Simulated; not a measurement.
# Timings for CrNH3O3: PBE, RPA@PBE and more

CrNH3O3 has 8 atoms, and is taken here as neutral and with spin multiplicity 1. A run at the RPA@PBE/def2-TZVP level (187 basis functions) needed 3.1 s, on 4 threads of an Arm Neoverse V2, building on an earlier run. Every run below took under ten seconds.

Neighbour distances: Cr–O 1.75 Å, Cr–N 1.50 Å, O–H 0.97 Å. Single points, computed with an electronic-structure code. Settings: def2-TZVP (187 functions); no search from other starts; started from an earlier run. Hardware for each run: 4 threads of an Arm Neoverse V2.

| Method | Energy (hartree) | Correlation energy (hartree) | HOMO–LUMO gap (eV) | Dipole (D) | Wall time | Notes |
| --- | --- | --- | --- | --- | --- | --- |
| LDA | −1322.67194 | – | 3.93 | – | 0.85 s |  |
| PBE-D4 | −1326.43416 | – | 4.00 | – | 1.4 s |  |
| r²SCAN-D4 | −1326.76587 | – | 4.31 | 1.82 | 3.2 s | also forces |
| HF | −1323.99664 | – | 14.35 | – | 3.2 s |  |
| B3LYP-D4 | −1326.91803 | – | 5.87 | – | 2.0 s |  |
| HSE06-D4 | −1326.33437 | – | 5.61 | – | 2.1 s |  |
| PBE0-D4 | −1326.35414 | – | 6.40 | – | 1.9 s |  |
| RPA@PBE | −1326.17738 | −2.29346 | – | – | 3.1 s | 9 frozen orbitals |

No ratio to PBE-D4 is drawn for the higher levels, because of different settings or a start from an earlier run.

The RPA@PBE run was launched with `dft run in.yaml --threads 4 --pin off --events-out ev --progress --plain --max-ram 3916MiB`.

Times are wall-clock times, each measured once on a host shared with other jobs, which makes it rough. The times of the program are those of a development build of December 2026. Results belong to these settings; their convergence is not shown here.
